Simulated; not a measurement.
# C5H9N3 at 3 levels of theory: results, times and hardware

C5H9N3 (SMILES Cc1nc(C)n(C)n1) has 17 atoms, and is taken here as neutral and with spin multiplicity 1. A run at the CCSD(T)/def2-SVP level (157 basis functions) took 14 s, on 4 threads of an AMD EPYC 9R45 (Zen 5). Every run below took under a minute.

Neighbour distances: N–N 1.36 Å, C–N 1.33 to 1.45 Å, C–C 1.49 Å, C–H 1.10 to 1.11 Å. Single points, run with an electronic-structure code. Each run used 4 threads of an AMD EPYC 9R45 (Zen 5).

| Method | Basis | Energy (hartree) | Correlation energy (hartree) | Wall time | Notes |
| --- | --- | --- | --- | --- | --- |
| MP2 | def2-TZVPP (374 functions) | −359.49241 | −1.44078 | 3.9 s | 8 frozen orbitals |
| CCSD(T) | def2-SVP (157 functions) | −358.93458 | −1.28151 | 14 s | 8 frozen orbitals |

No ratio is drawn from the two times, since the runs differ in settings.

Another geometry was used too. Neighbour distances: N–N 1.34 Å, C–N 1.32 to 1.43 Å, C–C 1.48 Å, C–H 1.09 Å. Single point, computed with an electronic-structure code. Settings: def2-SVP (157 functions); no search from other starts. r²SCAN-D4 took 0.74 s on 4 threads of an AMD EPYC 9R45 (Zen 5). Result: energy −359.73830 hartree.

The CCSD(T)/def2-SVP run was launched with `dft run input.yaml --threads 4 --pin off --max-ram 7830MiB --events-out events.jsonl --progress --plain --runs-dir runs`.

Each time is the wall time of a single run on a shared host, where other jobs can slow it. The times of the program are those of a development build of December 2026. Unless noted, its times include a search for a lower state from other starts. Results belong to these settings; their convergence is not shown here.
